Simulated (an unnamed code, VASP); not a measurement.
What r²SCAN cost for HfHgBr6

The system is a crystal of composition HfHgBr6. A relaxation of cell and atoms at the r²SCAN+rVV10 level (8 atoms, 4×4×4 k mesh) needed 72 s in the unnamed code, on 4 threads of an Arm Neoverse V1.

Starting cell: 8 atoms, space group Fm-3m, edges of 7.582 Å, angles of 120°, 120° and 89.9°, 38.50 Å³ per atom. Relaxation of cell and atoms, computed with the unnamed code. Further output: fields on a grid. Settings: plane waves to 500 eV with PAW; a 4×4×4 k mesh; no spin polarisation. r²SCAN+rVV10 took 72 s on 4 threads of an Arm Neoverse V1. Result: relaxed volume 38.81 Å³/atom, gap 1.03 eV.

The cell is the same as at the start above. Single point with forces and stress, computed with VASP 6.6.1. Settings: plane waves to 500 eV with PAW (Br, Hf_pv, Hg); a 4×4×4 k mesh; no spin polarisation; PBEsol. Result: gap 0.49 eV, pressure −0.1 GPa, largest force 0.074 eV/Å.

The r²SCAN+rVV10 run was launched with:
    dft run input.yaml --threads 4 --pin off --max-ram 4608MiB --backend cpu --events-out ev --progress --plain --runs-dir out

Each time is the wall time of a single run on a host shared with other jobs, which makes it rough. The unnamed code was a development build of December 2026, and later builds may differ in speed. Gaps are read on the k mesh, which can miss the band edges. The results hold for the settings shown, and need not be converged.
